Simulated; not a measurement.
# CH2Cl2F2Ge: results and run times by method

CH2Cl2F2Ge (SMILES [F][Ge]([F])([Cl])[CH2]Cl) has 8 atoms, and is taken here as neutral and with spin multiplicity 3, which need not be its ground state. A run at the PBE0/def2-SVPD level (174 basis functions) finished in 18 s, on 2 threads of an Intel Xeon 6975P-C (Granite Rapids).

Neighbour distances include: Ge–Cl 2.13 Å, Ge–F 1.73 Å, Ge–C 1.95 Å, C–Cl 1.79 Å. Single point, run with an electronic-structure code. Settings: def2-SVPD (174 functions); unrestricted. PBE0 took 18 s on 2 threads of an Intel Xeon 6975P-C (Granite Rapids). Result: energy −3234.79917 hartree.

Another geometry was used too. Neighbour distances include: Ge–Cl 2.08 Å, Ge–F 1.75 to 1.76 Å, Ge–C 2.02 Å, C–Cl 1.76 Å. Single point, computed with an electronic-structure code. Settings: def2-SVP (120 functions); unrestricted; no search from other starts. r²SCAN-D4 took 3.9 s on 2 threads of an Intel Xeon 6975P-C (Granite Rapids). Result: energy −3235.39685 hartree.

The PBE0/def2-SVPD run was launched with `dft run input.yaml --threads 2 --pin off --max-ram 4350MiB --events-out events.jsonl --progress --plain --runs-dir runs`.

Each time is the wall time of a single run on a shared host, where other jobs can slow it. The program was a development build of December 2026, and later builds may differ in speed. Unless noted, its times include a search for a lower state from other starts. Results belong to these settings; their convergence is not shown here.
